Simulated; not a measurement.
# BGeSiH5 at 2 levels of theory: results, times and hardware

BGeSiH5 has 8 atoms, and is taken here as neutral and with spin multiplicity 1. A run at the r²SCAN-D4/def2-SVP level (89 basis functions) needed 1.4 s, on 2 threads of an Arm Neoverse V2. Every run below took under ten seconds.

Neighbour distances include: Ge–Si 2.36 Å, B–Si 1.98 Å, Ge–H 1.63 Å, Si–H 1.49 Å. Single points, computed with an electronic-structure code. Each one ran with 2 threads of an Arm Neoverse V2.

| Method | Basis | Energy (hartree) | Wall time | Notes |
| --- | --- | --- | --- | --- |
| r²SCAN-D4 | def2-SVP (89 functions) | −2393.82722 | 1.4 s | no search from other starts |
| HF | STO-3G (37 functions) | −2364.49682 | 0.14 s |  |

No ratio is drawn from the two times, since the runs differ in settings.

The r²SCAN-D4/def2-SVP run was launched with `dft run input.yaml --threads 2 --pin off --max-ram 4350MiB --events-out events.jsonl --progress --plain --runs-dir runs`.

Times are wall-clock times, each measured once on a shared host, where other jobs can slow it. The program was a development build of December 2026, and later builds may differ in speed. Unless noted, its times include a search for a lower state from other starts. The results hold for the settings shown, and need not be converged.
